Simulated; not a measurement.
# The cost of calculations on CH4OSi2

CH4OSi2 (SMILES O[SiH2]C#[SiH]) has 8 atoms, and is taken here as neutral and with spin multiplicity 1. A run at the CCSD(T)/def2-TZVPP level (202 basis functions) finished in 69 s, on 2 threads of an Arm Neoverse V1. Every run below took under five minutes.

Neighbour distances: Si–O 1.65 Å, Si–C 1.64 to 1.82 Å, Si–H 1.48 to 1.49 Å, O–H 0.96 Å. Single points, run with an electronic-structure code. Settings: def2-TZVPP (202 functions). Each one ran with 2 threads of an Arm Neoverse V1.
- PBE-D4: 2.3 s; energy −694.27831 hartree
- r²SCAN-D4: 5.0 s; energy −694.58956 hartree
- B3LYP-D4: 3.0 s; energy −694.75762 hartree
- PBE0-D4: 3.5 s; energy −694.32660 hartree, HOMO–LUMO gap 3.87 eV
- ωB97M-V: 11 s; energy −694.61466 hartree
- CCSD(T) (12 frozen orbitals): 69 s; energy −693.60090 hartree, correlation energy −0.70373 hartree

On like hardware and at like settings, r²SCAN-D4 took about 2.2 times as long as PBE-D4, ωB97M-V about 4.5 times and CCSD(T) about 30 times.

The CCSD(T) run was launched with `dft run in.yaml --threads 2 --pin off --events-out ev --progress --plain --max-ram 4352MiB`.

Each time is the wall time of a single run on a shared host, where other jobs can slow it. The times of the program are those of a development build of December 2026. Unless noted, its times include a search for a lower state from other starts. Results belong to these settings; their convergence is not shown here.
